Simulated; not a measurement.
# The cost of calculations on C7H7O2PRu

C7H7O2PRu has 18 atoms, and is taken here with a charge of +1 and with spin multiplicity 2. A run at the PBE0-D4/def2-TZVP level (398 basis functions) took 70 s, on 4 threads of an AMD EPYC 7R43 (Zen 3). Every run below took under five minutes.

Neighbour distances include: Ru–P 2.44 Å, Ru–C 1.85 to 2.30 Å, C–O 1.17 Å, C–C 1.43 to 1.45 Å. Single points, run with an electronic-structure code. Settings: def2-TZVP (398 functions); unrestricted; no search from other starts; core potential. Each one ran with 4 threads of an AMD EPYC 7R43 (Zen 3).
- PBE-D4 (started from an earlier run): 21 s; energy −857.07997 hartree
- r²SCAN-D4 (started from an earlier run): 43 s; energy −857.47435 hartree
- PBE0-D4: 70 s; energy −857.05125 hartree

No ratio to PBE-D4 is drawn for r²SCAN-D4 or PBE0-D4, because of different settings or a start from an earlier run.

The PBE0-D4 run was launched with `dft run in.yaml --threads 4 --pin off --events-out ev --progress --plain --max-ram 6963MiB`.

Each time is the wall time of a single run on a host shared with other jobs, which makes it rough. The program was a development build of December 2026, and later builds may differ in speed. The results hold for the settings shown, and need not be converged.
